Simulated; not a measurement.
# The cost of calculations on C5H9Cl

C5H9Cl (SMILES CC1(Cl)CCC1) has 15 atoms, and is taken here as neutral and with spin multiplicity 1. A run at the CCSD(T)/def2-SVP level (133 basis functions) needed 40 s, on 2 threads of an Arm Neoverse V1.

Neighbour distances: C–Cl 1.80 Å, C–C 1.51 to 1.54 Å, C–H 1.10 Å. Single points, computed with an electronic-structure code. Hardware for each run: 2 threads of an Arm Neoverse V1.

| Method | Basis | Energy (hartree) | Correlation energy (hartree) | Wall time | Notes |
| --- | --- | --- | --- | --- | --- |
| MP2 | def2-TZVPP (323 functions) | −655.18940 | −1.04996 | 19 s | 10 frozen orbitals |
| CCSD(T) | def2-SVP (133 functions) | −654.70962 | −0.93900 | 40 s | 10 frozen orbitals |

No ratio is drawn from the two times, since the runs differ in settings.

Another geometry was used too. Neighbour distances: C–Cl 1.79 Å, C–C 1.51 to 1.54 Å, C–H 1.09 Å. Single point, run with an electronic-structure code. Settings: def2-SVP (133 functions); no search from other starts. r²SCAN-D4 took 4.2 s on 2 threads of an Arm Neoverse V1. Result: energy −655.69233 hartree, HOMO–LUMO gap 7.21 eV.

The CCSD(T)/def2-SVP run was launched with `dft run input.yaml --threads 2 --pin off --max-ram 5220MiB --events-out events.jsonl --progress --plain --runs-dir runs`.

Each time is the wall time of a single run on a shared host, where other jobs can slow it. The program was a development build of December 2026, and later builds may differ in speed. Unless noted, its times include a search for a lower state from other starts. The results hold for the settings shown, and need not be converged.
